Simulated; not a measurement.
# The cost of calculations on C4H7BGeS

C4H7BGeS (SMILES Bc1cs[c]([GeH3])c1) has 14 atoms, and is taken here as neutral and with spin multiplicity 1. A run at the CCSD(T)/def2-SVP level (155 basis functions) took 1.9 min, on 2 threads of an Intel Xeon at 2.5 GHz (Skylake/Cascade Lake). Every run below took under five minutes.

Neighbour distances include: Ge–C 1.95 Å, C–S 1.71 to 1.75 Å, C–C 1.37 to 1.44 Å, B–C 1.53 Å. Single points, run with an electronic-structure code. Each run used 2 threads of an Intel Xeon at 2.5 GHz (Skylake/Cascade Lake).
- MP2 (def2-TZVPP, 343 functions; 19 frozen orbitals): 54 s; energy −2654.34128 hartree, correlation energy −1.16891 hartree
- CCSD(T) (def2-SVP, 155 functions; 19 frozen orbitals): 1.9 min; energy −2653.63389 hartree, correlation energy −1.06197 hartree

No cost ratio is given, since the runs differ in settings.

Another geometry was used too. Neighbour distances include: Ge–C 1.93 Å, C–S 1.71 to 1.74 Å, C–C 1.36 to 1.43 Å, B–C 1.53 Å. Single point, run with an electronic-structure code. Settings: def2-SVP (155 functions); no search from other starts. r²SCAN-D4 took 7.5 s on 2 threads of an Intel Xeon at 2.5 GHz (Skylake/Cascade Lake). Result: energy −2655.98707 hartree, HOMO–LUMO gap 3.90 eV.

The CCSD(T)/def2-SVP run was launched with `dft run input.yaml --threads 2 --pin off --max-ram 5220MiB --events-out events.jsonl --progress --plain --runs-dir runs`.

Each time is the wall time of a single run on a host shared with other jobs, which makes it rough. The program was a development build of December 2026, and later builds may differ in speed. Unless noted, its times include a search for a lower state from other starts. The results hold for the settings shown, and need not be converged.
